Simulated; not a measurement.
# What PBE and r²SCAN cost for B3C2

The system is a crystal of composition B3C2. A run at the r²SCAN level (15 atoms, 6×6×6 k mesh) needed 52 s, on 1 thread of an Intel Xeon at 2.5 GHz (Skylake/Cascade Lake). Every run below took under five minutes.

Cell: 15 atoms, space group R3m, edges of 5.129 Å, angles of 68.1°, 7.45 Å³ per atom. Single points with forces and stress, run with an electronic-structure code. Settings: a 6×6×6 k mesh; no spin polarisation. Each run used 1 thread of an Intel Xeon at 2.5 GHz (Skylake/Cascade Lake).

| Method | Basis | Gap (eV) | Pressure (GPa) | Largest force (eV/Å) | Wall time | Notes |
| --- | --- | --- | --- | --- | --- | --- |
| PBE | PAW, 420 eV | none | 0.0 | 0.006 | 2.3 min | also bands on a path, DOS, populations and fields on a grid |
| r²SCAN | PAW, 500 eV | none | −2.3 | 0.536 | 52 s |  |

No cost ratio is given, since the runs differ in settings.

The r²SCAN run was launched with `dft run input.yaml --threads 1 --pin off --max-ram 2560MiB --backend cpu --events-out ev --progress --plain --runs-dir out`.

Times are wall-clock times, each measured once on a host shared with other jobs, which makes it rough. The program was a development build of December 2026, and later builds may differ in speed. The results hold for the settings shown, and need not be converged.
